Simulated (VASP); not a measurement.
# What PBE and r²SCAN cost for MgYAlGe2

The system is a crystal of composition MgYAlGe2. A run at the r²SCAN level (5 atoms, 3×3×1 k mesh) needed 91 s in VASP, with 1 MPI rank on an Intel Xeon Platinum 8488C (Sapphire Rapids).

Cell: 5 atoms, space group P3m1, edges of 4.311, 4.311 and 6.883 Å, angles of 90°, 90° and 120°, 22.16 Å³ per atom. Single points with forces and stress, computed with VASP 6.6.1. Settings: plane waves to 520 eV with PAW (Al, Ge_d, Mg, Y_sv); a 3×3×1 k mesh; no spin polarisation. Hardware for each run: 1 MPI rank on an Intel Xeon Platinum 8488C (Sapphire Rapids).
- LDA: 15 s; no gap, pressure −5.2 GPa, largest force 0.362 eV/Å
- PBE: 23 s; no gap, pressure −0.9 GPa, largest force 0.356 eV/Å
- r²SCAN: 91 s; no gap, pressure −1.9 GPa, largest force 0.340 eV/Å

No ratio to PBE is drawn for r²SCAN, since the runs differ in settings. The time of r²SCAN includes a first step with PBE, which took 20 s.

Each step of the r²SCAN run was launched with `mpirun -np 1 vasp_std > vasp.out`.

Times are wall-clock times, each measured once on a shared host, where other jobs can slow it. The 3×3×1 mesh is coarse, and a denser one would cost more. The results hold for the settings shown, and need not be converged.
